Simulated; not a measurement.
The cost of calculations on C4H6O2

C4H6O2 (SMILES C=CCOC=O) has 12 atoms, and is taken here as neutral and with spin multiplicity 1. A run at the CCSD(T)/def2-TZVPP level (270 basis functions) needed 69 s, on 4 threads of an AMD EPYC 9R45 (Zen 5).

Neighbour distances: C–O 1.20 to 1.44 Å, C–C 1.32 to 1.49 Å, C–H 1.08 to 1.10 Å. Single points, run with an electronic-structure code. Hardware for each run: 4 threads of an AMD EPYC 9R45 (Zen 5).

Method     Basis                       Energy (hartree)  Correlation energy (hartree)  HOMO–LUMO gap (eV)  Dipole (D)  Wall time  Notes
PBE-D4     def2-TZVPP (270 functions)  −306.22848        –                             5.29                1.84        1.0 s      also forces
r²SCAN-D4  def2-TZVPP (270 functions)  −306.41700        –                             5.84                1.90        1.6 s      also forces
B3LYP-D4   def2-TZVPP (270 functions)  −306.60332        –                             7.26                1.89        1.7 s      also forces
PBE0-D4    def2-TZVPP (270 functions)  −306.23812        –                             7.74                –           1.1 s
ωB97X-V    def2-TZVPP (270 functions)  −306.48644        –                             12.38               –           2.5 s
B2PLYP     def2-TZVPP (270 functions)  −306.34679        –                             –                   –           2.2 s      6 frozen orbitals
MP2        def2-QZVPP (522 functions)  −305.99634        −1.18778                      –                   –           9.0 s      6 frozen orbitals
CCSD(T)    def2-TZVPP (270 functions)  −305.98393        −1.18914                      –                   –           69 s       6 frozen orbitals

At the same numerical settings on the same kind of machine, r²SCAN-D4/def2-TZVPP took about 1.6 times as long as PBE-D4/def2-TZVPP, and B3LYP-D4/def2-TZVPP about 1.7 times. No ratio to PBE-D4/def2-TZVPP is drawn for the other higher levels, since the runs differ in settings.

The CCSD(T)/def2-TZVPP run was launched with:
    dft run in.yaml --threads 4 --pin off --events-out ev --progress --plain --max-ram 10444MiB

Each time is the wall time of a single run on a host shared with other jobs, which makes it rough. The times of the program are those of a development build of December 2026. Unless noted, its times include a search for a lower state from other starts. Results belong to these settings; their convergence is not shown here.
